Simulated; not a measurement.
Timings for CH6AlClSi: HF and r²SCAN

CH6AlClSi has 10 atoms, and is taken here as neutral and with spin multiplicity 1. A run at the r²SCAN-D4/def2-SVP level (98 basis functions) needed 4.8 s, on 2 threads of an AMD EPYC (Zen 3). Every run below took under ten seconds.

Neighbour distances include: Si–Cl 2.13 Å, Al–Cl 2.31 Å, Al–Si 2.55 Å, Al–C 2.00 Å. Single points, run with an electronic-structure code. Each run used 2 threads of an AMD EPYC (Zen 3).

Method     Basis                    Energy (hartree)  Wall time  Notes
r²SCAN-D4  def2-SVP (98 functions)  −1033.35096       4.8 s      no search from other starts
HF         STO-3G (38 functions)    −1020.06761       1.0 s

No cost ratio is given, since the runs differ in settings.

The r²SCAN-D4/def2-SVP run was launched with:
    dft run input.yaml --threads 2 --pin off --max-ram 4350MiB --events-out events.jsonl --progress --plain --runs-dir runs

Each time is the wall time of a single run on a host shared with other jobs, which makes it rough. The program was a development build of December 2026, and later builds may differ in speed. Unless noted, its times include a search for a lower state from other starts. Results belong to these settings; their convergence is not shown here.
